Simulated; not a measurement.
# CH5Si2: results and run times by method

CH5Si2 has 8 atoms, and is taken here as neutral and with spin multiplicity 2. A run at the CCSD(T)/def2-SVP level (75 basis functions) took 6.0 s, on 1 thread of an Arm Neoverse V2. Every run below took under a minute.

Neighbour distances: Si–Si 2.56 Å, Si–C 1.84 to 1.96 Å, Si–H 1.49 to 1.60 Å, C–H 1.10 Å. Single points, run with an electronic-structure code. Settings: unrestricted. Hardware for each run: 1 thread of an Arm Neoverse V2.
- PBE0 (def2-TZVPD, 168 functions; also forces): 11 s; energy −619.75369 hartree, dipole 1.84 D
- MP2 (def2-TZVPP, 185 functions; 11 frozen orbitals): 6.0 s; energy −618.99351 hartree, correlation energy −0.39502 hartree
- CCSD(T) (def2-SVP, 75 functions; 11 frozen orbitals): 6.0 s; energy −618.72915 hartree, correlation energy −0.38020 hartree

No ratio to PBE0/def2-TZVPD is drawn for MP2/def2-TZVPP or CCSD(T)/def2-SVP, since the runs differ in settings.

The CCSD(T)/def2-SVP run was launched with `dft run input.yaml --threads 1 --pin off --max-ram 2610MiB --events-out events.jsonl --progress --plain --runs-dir runs`.

Times are wall-clock times, each measured once on a host shared with other jobs, which makes it rough. The program was a development build of December 2026, and later builds may differ in speed. Unless noted, its times include a search for a lower state from other starts. Results belong to these settings; their convergence is not shown here.
